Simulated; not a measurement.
# What HF and r²SCAN cost for C4H8OSi2

C4H8OSi2 (SMILES OC1=C[SiH]([SiH3])C=C1) has 15 atoms, and is taken here as neutral and with spin multiplicity 1. A run at the r²SCAN-D4/def2-SVP level (146 basis functions) needed 4.5 s, on 2 threads of an Arm Neoverse V1. Every run below took under ten seconds.

Neighbour distances include: Si–Si 2.31 Å, Si–C 1.87 to 1.89 Å, C–O 1.36 Å, C–C 1.34 to 1.46 Å. Single points, run with an electronic-structure code. Each run used 2 threads of an Arm Neoverse V1.
- r²SCAN-D4 (def2-SVP, 146 functions; no search from other starts): 4.5 s; energy −810.86903 hartree, HOMO–LUMO gap 3.30 eV
- HF (STO-3G, 51 functions): 0.34 s; energy −799.28934 hartree

No cost ratio is given, since the runs differ in settings.

The r²SCAN-D4/def2-SVP run was launched with `dft run input.yaml --threads 2 --pin off --max-ram 5220MiB --events-out events.jsonl --progress --plain --runs-dir runs`.

Times are wall-clock times, each measured once on a shared host, where other jobs can slow it. The program was a development build of December 2026, and later builds may differ in speed. Unless noted, its times include a search for a lower state from other starts. The results hold for the settings shown, and need not be converged.
